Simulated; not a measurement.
# What PBE and CCSDT(Q) cost for CHPSi

CHPSi has 4 atoms, and is taken here with a charge of +1 and with spin multiplicity 2. A run at the CCSDT(Q)/cc-pVDZ level (55 basis functions) finished in 2.4 min, on 1 thread of an Arm Neoverse V1.

Neighbour distances: Si–P 2.09 Å, Si–C 1.77 Å, P–H 1.43 Å. Single points, run with an electronic-structure code. Each one ran with 1 thread of an Arm Neoverse V1.

| Method | Basis | Energy (hartree) | Correlation energy (hartree) | Wall time | Notes |
| --- | --- | --- | --- | --- | --- |
| PBE | cc-pVDZ (55 functions) | −668.65156 | – | 15 s | unrestricted |
| r²SCAN | cc-pVDZ (55 functions) | −668.92330 | – | 79 s | unrestricted; also forces |
| HF | cc-pVDZ (55 functions) | −667.62391 | – | 8.0 s | unrestricted |
| B3LYP | cc-pVDZ (55 functions) | −669.03431 | – | 13 s | unrestricted |
| CAM-B3LYP | cc-pVDZ (55 functions) | −668.97061 | – | 15 s | unrestricted |
| ωB97X-V | cc-pVDZ (55 functions) | −668.86494 | – | 46 s | unrestricted |
| B2PLYP | cc-pVDZ (55 functions) | −668.69917 | – | 23 s | 11 frozen orbitals; unrestricted |
| MP2 | 6-31G (37 functions) | −667.61384 | −0.10934 | 5.0 s | 11 frozen orbitals; unrestricted |
| RPA@PBE | cc-pVDZ (55 functions) | −668.09291 | −0.53055 | 16 s | 11 frozen orbitals; unrestricted |
| MRCISD+Q(9,9) | cc-pVDZ (55 functions) | −667.94430 | – | 24 s | frozen core; restricted open-shell |
| CCSDT(Q) | cc-pVDZ (55 functions) | −667.94940 | −0.36058 | 2.4 min | 11 frozen orbitals; restricted open-shell |

No ratio to PBE/cc-pVDZ is drawn for the higher levels, because of different settings or searches for a lower state. ⟨S²⟩ of the unrestricted determinant reaches 2.39, against 0.75 for a pure spin state. The T1 diagnostic reaches 0.081, so coupled cluster is less dependable here than usual.

The CCSDT(Q)/cc-pVDZ run was launched with `dft run in.yaml --threads 1 --pin off --events-out ev --progress --plain --max-ram 2393MiB`.

Each time is the wall time of a single run on a shared host, where other jobs can slow it. The times of the program are those of a development build of December 2026. Unless noted, its times include a search for a lower state from other starts. Results belong to these settings; their convergence is not shown here.
